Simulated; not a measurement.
# What r²SCAN and CCSD(T) cost for C5H5NOSi

C5H5NOSi (SMILES C#Cc1ocnc1[SiH3]) has 13 atoms, and is taken here as neutral and with spin multiplicity 1. A run at the CCSD(T)/def2-SVP level (141 basis functions) needed 98 s, on 2 threads of an AMD EPYC (Zen 3). Every run below took under five minutes.

Neighbour distances include: Si–C 1.88 Å, C–O 1.35 to 1.37 Å, C–N 1.29 to 1.39 Å, C–C 1.21 to 1.41 Å. Single points, run with an electronic-structure code. Each run used 2 threads of an AMD EPYC (Zen 3).

| Method | Basis | Energy (hartree) | Correlation energy (hartree) | Wall time | Notes |
| --- | --- | --- | --- | --- | --- |
| MP2 | def2-TZVPP (329 functions) | −611.84913 | −1.31521 | 38 s | 12 frozen orbitals |
| CCSD(T) | def2-SVP (141 functions) | −611.22712 | −1.16325 | 98 s | 12 frozen orbitals |

No ratio is drawn from the two times, since the runs differ in settings.

Another geometry was used too. Neighbour distances include: Si–C 1.87 Å, C–O 1.34 to 1.36 Å, C–N 1.29 to 1.37 Å, C–C 1.20 to 1.40 Å. Single point, computed with an electronic-structure code. Settings: def2-SVP (141 functions); no search from other starts. r²SCAN-D4 took 7.5 s on 2 threads of an AMD EPYC (Zen 3). Result: energy −612.37527 hartree, HOMO–LUMO gap 4.12 eV.

The CCSD(T)/def2-SVP run was launched with `dft run input.yaml --threads 2 --pin off --max-ram 5220MiB --events-out events.jsonl --progress --plain --runs-dir runs`.

Times are wall-clock times, each measured once on a shared host, where other jobs can slow it. The program was a development build of December 2026, and later builds may differ in speed. Unless noted, its times include a search for a lower state from other starts. Results belong to these settings; their convergence is not shown here.
